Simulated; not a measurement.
# Timings for CH6InNO: r²SCAN, CCSD(T) and more

CH6InNO has 10 atoms, and is taken here as neutral and with spin multiplicity 1. A run at the CCSD(T)/def2-SVP level (98 basis functions) took 10 s, on 2 threads of an Arm Neoverse V2.

Neighbour distances include: In–O 2.54 Å, In–N 2.25 Å, C–O 1.41 Å, O–H 1.03 Å. Single points, run with an electronic-structure code. Settings: core potential. Hardware for each run: 2 threads of an Arm Neoverse V2.
- MP2 (def2-TZVPP, 227 functions; 7 frozen orbitals): 5.4 s; energy −360.89922 hartree, correlation energy −0.93740 hartree
- CCSD(T) (def2-SVP, 98 functions; 7 frozen orbitals): 10 s; energy −360.41085 hartree, correlation energy −0.65817 hartree

No ratio is drawn from the two times, since the runs differ in settings.

Another geometry was used too. Neighbour distances include: In–O 2.55 Å, In–N 2.20 Å, C–O 1.41 Å, O–H 1.01 Å. Single point, run with an electronic-structure code. Settings: def2-SVP (98 functions); no search from other starts; core potential. r²SCAN-D4 took 1.6 s on 2 threads of an Arm Neoverse V2. Result: energy −361.67809 hartree.

The CCSD(T)/def2-SVP run was launched with `dft run input.yaml --threads 2 --pin off --max-ram 4350MiB --events-out events.jsonl --progress --plain --runs-dir runs`.

Each time is the wall time of a single run on a shared host, where other jobs can slow it. The program was a development build of December 2026, and later builds may differ in speed. Unless noted, its times include a search for a lower state from other starts. The results hold for the settings shown, and need not be converged.
